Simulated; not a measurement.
# The cost of calculations on Y3In13O24

The system is a periodic cell of composition Y3In13O24. A run at the HSE06 level (80 atoms, 1×1×1 k mesh) needed 34 s, on one NVIDIA GB300 GPU and 8 threads of an Arm Neoverse V2.

Cell: 80 atoms, space group P1, edges of 10.239 Å, angles of 90°, 13.42 Å³ per atom. Single points with forces, populations and analysis of states, run with an electronic-structure code. Settings: a 1×1×1 k mesh; no spin polarisation. Each run used one NVIDIA GB300 GPU and 8 threads of an Arm Neoverse V2.
- r²SCAN (plane waves to 500 eV with PAW): 6.1 s; gap 2.11 eV, largest force 0.255 eV/Å
- HSE06 (plane waves to 420 eV with PAW): 34 s; gap 3.07 eV, largest force 0.215 eV/Å

No cost ratio is given, since the runs differ in settings.

The HSE06 run was launched with `dft run in.yaml --threads 8 --pin off --max-ram 118750MiB --runs-dir r --events-out ev --progress --plain --backend cuda --devices 0,`.

Each time is the wall time of a single run on a host shared with other jobs, which makes it rough. Other jobs may have used the GPU too. The program was a development build of December 2026, and later builds may differ in speed. Gaps are read on the k mesh, which can miss the band edges. Results belong to these settings; their convergence is not shown here.
